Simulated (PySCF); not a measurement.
# How long does PBE0 take for C3H5N2?

C3H5N2 (SMILES C1=N[NH+]=CC1) has 10 atoms, and is taken here with a charge of +1 and with spin multiplicity 1. A run at the PBE0-D3(BJ)/jun-cc-pV(T+d)Z level (265 basis functions) needed 19 s in PySCF, on 1 thread of an Arm Neoverse N1. Every run below took under a minute.

Neighbour distances include: N–N 1.38 Å, C–N 1.29 Å, C–C 1.47 to 1.49 Å, N–H 1.02 Å. Single points, computed with PySCF 2.14.0 (with in-house routines). Settings: density fitting. Each run used 1 thread of an Arm Neoverse N1.

| Method | Basis | Energy (hartree) | HOMO–LUMO gap (eV) | Wall time |
| --- | --- | --- | --- | --- |
| BLYP-D3(BJ) | def2-TZVP (185 functions) | −226.54379 | 3.97 | 22 s |
| PBE-D3(BJ) | def2-TZVP (185 functions) | −226.33846 | 3.96 | 24 s |
| r²SCAN-D3(BJ) | def2-TZVP (185 functions) | −226.47751 | 4.50 | 37 s |
| LC-ωPBE | def2-TZVP (185 functions) | −226.44992 | 11.74 | 23 s |
| PBE0-D3(BJ) | def2-TZVP (185 functions) | −226.34745 | 6.57 | 12 s |
| PBE0-D3(BJ) | jun-cc-pV(T+d)Z (265 functions) | −226.34310 | 6.57 | 19 s |
| ωB97X-D3(BJ) | def2-TZVP (185 functions) | −226.69308 | 11.25 | 12 s |

At the same numerical settings on the same kind of machine, PBE0-D3(BJ)/def2-TZVP took about 0.51 times as long as PBE-D3(BJ)/def2-TZVP. A ratio under one can come from fewer iterations or a quieter host. No ratio to PBE-D3(BJ)/def2-TZVP is drawn for r²SCAN-D3(BJ)/def2-TZVP, PBE0-D3(BJ)/jun-cc-pV(T+d)Z or ωB97X-D3(BJ)/def2-TZVP, because of different settings or possibly different loads on the hosts.

Times are wall-clock times, each measured once on a host shared with other jobs, which makes it rough. Results belong to these settings; their convergence is not shown here.
